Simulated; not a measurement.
# What PBE and r²SCAN cost for Mg2RhAu

The system is a crystal of composition Mg2RhAu. A relaxation of cell and atoms at the r²SCAN level (4 atoms, 12×12×12 k mesh) needed 1.7 min, on 1 thread of an Arm Neoverse V1. Every run below took under five minutes.

Starting cell: 4 atoms, space group Fm-3m, edges of 4.521 Å, angles of 60°, 16.34 Å³ per atom. Relaxations of cell and atoms, computed with an electronic-structure code. Settings: a 12×12×12 k mesh; no spin polarisation. Hardware for each run: 1 thread of an Arm Neoverse V1.
- PBE (plane waves to 420 eV with PAW): 27 s; relaxed volume 16.31 Å³/atom, no gap
- r²SCAN (plane waves to 500 eV with PAW): 1.7 min; relaxed volume 15.81 Å³/atom, no gap

No ratio is drawn from the two times, since the runs differ in settings.

The r²SCAN run was launched with `dft run input.yaml --threads 1 --pin off --max-ram 2560MiB --backend cpu --events-out ev --progress --plain --runs-dir out`.

Each time is the wall time of a single run on a shared host, where other jobs can slow it. The program was a development build of December 2026, and later builds may differ in speed. The results hold for the settings shown, and need not be converged.
